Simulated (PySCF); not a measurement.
# C7H8BN at 2 levels of theory: results, times and hardware

C7H8BN (SMILES C#C[BH2-][N+]#CCC#CC) has 17 atoms, and is taken here as neutral and with spin multiplicity 1. An NMR calculation at the B3LYP/IGLO-II level (246 basis functions) took 27 s in PySCF, on 1 thread of an Arm Neoverse V2.

Neighbour distances include: C–N 1.15 Å, C–C 1.20 to 1.46 Å, B–N 1.48 Å, B–C 1.56 Å. NMR calculations, run with PySCF 2.14.0 (with in-house routines). Settings: density fitting. Each run used 1 thread of an Arm Neoverse V2.
- B3LYP (IGLO-II, 246 functions; also field gradients): 27 s; mean C shielding 117.9 ppm, mean H shielding 29.83 ppm, HOMO–LUMO gap 5.24 eV
- PBE0 (pcSseg-1, 193 functions): 26 s; mean C shielding 118.4 ppm, mean H shielding 29.21 ppm, HOMO–LUMO gap 5.67 eV

No ratio is drawn from the two times, since the runs differ in settings.

Times are wall-clock times, each measured once on a host shared with other jobs, which makes it rough. The results hold for the settings shown, and need not be converged.
